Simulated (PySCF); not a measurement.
# The cost of calculations on C2H2BrCl

C2H2BrCl (SMILES C=C(Cl)Br) has 6 atoms, and is taken here as neutral and with spin multiplicity 1. A run at the B3LYP/def2-SVP level (88 basis functions) finished in 42 s in PySCF, on 1 thread of an Intel Xeon at 2.5 GHz (Skylake/Cascade Lake).

Neighbour distances: C–Br 1.88 Å, C–Cl 1.71 Å, C–C 1.32 Å, C–H 1.08 Å. Single points with forces, computed with PySCF 2.14.0. Each one ran with 1 thread of an Intel Xeon at 2.5 GHz (Skylake/Cascade Lake).

| Method | Basis | Energy (hartree) | HOMO–LUMO gap (eV) | Dipole (D) | Wall time |
| --- | --- | --- | --- | --- | --- |
| r²SCAN | 6-311G** (118 functions) | −3111.63401 | 5.25 | 1.35 | 1.9 min |
| HF | def2-SVP (88 functions) | −3108.25525 | 13.54 | 1.55 | 19 s |
| B3LYP | def2-SVP (88 functions) | −3111.26230 | 6.58 | 1.10 | 42 s |
| PBE0 | def2-SVP (88 functions) | −3110.68049 | 7.03 | 1.21 | 53 s |

On like hardware and at like settings, PBE0/def2-SVP took about 2.8 times as long as HF/def2-SVP.

The B3LYP/def2-SVP run was launched with `OMP_NUM_THREADS=1 python input.py`.

Each time is the wall time of a single run on a host shared with other jobs, which makes it rough. The results hold for the settings shown, and need not be converged.
